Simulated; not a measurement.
# CH2SiSn: results and run times by method

CH2SiSn has 5 atoms, and is taken here as neutral and with spin multiplicity 1. A run at the CCSD(T)/def2-TZVPP level (151 basis functions) finished in 26 s, on 2 threads of an Arm Neoverse V2. Every run below took under a minute.

Neighbour distances: Sn–C 1.94 Å, Si–C 1.67 Å, Sn–H 1.71 Å. Single points, run with an electronic-structure code. Settings: def2-TZVPP (151 functions); core potential. Each one ran with 2 threads of an Arm Neoverse V2.

| Method | Energy (hartree) | Correlation energy (hartree) | HOMO–LUMO gap (eV) | Wall time | Notes |
| --- | --- | --- | --- | --- | --- |
| PBE-D4 | −542.78372 | – | – | 1.5 s |  |
| r²SCAN-D4 | −543.00577 | – | – | 3.4 s |  |
| B3LYP-D4 | −543.08153 | – | – | 2.4 s |  |
| PBE0-D4 | −542.81236 | – | 3.30 | 2.1 s |  |
| ωB97M-V | −542.89125 | – | – | 7.5 s |  |
| CCSD(T) | −541.80342 | −0.62009 | – | 26 s | 10 frozen orbitals |

On like hardware and at like settings, r²SCAN-D4 took about 2.3 times as long as PBE-D4, ωB97M-V about 5.0 times and CCSD(T) about 17 times.

The CCSD(T) run was launched with `dft run in.yaml --threads 2 --pin off --events-out ev --progress --plain --max-ram 4352MiB`.

Times are wall-clock times, each measured once on a host shared with other jobs, which makes it rough. The program was a development build of December 2026, and later builds may differ in speed. Unless noted, its times include a search for a lower state from other starts. The results hold for the settings shown, and need not be converged.
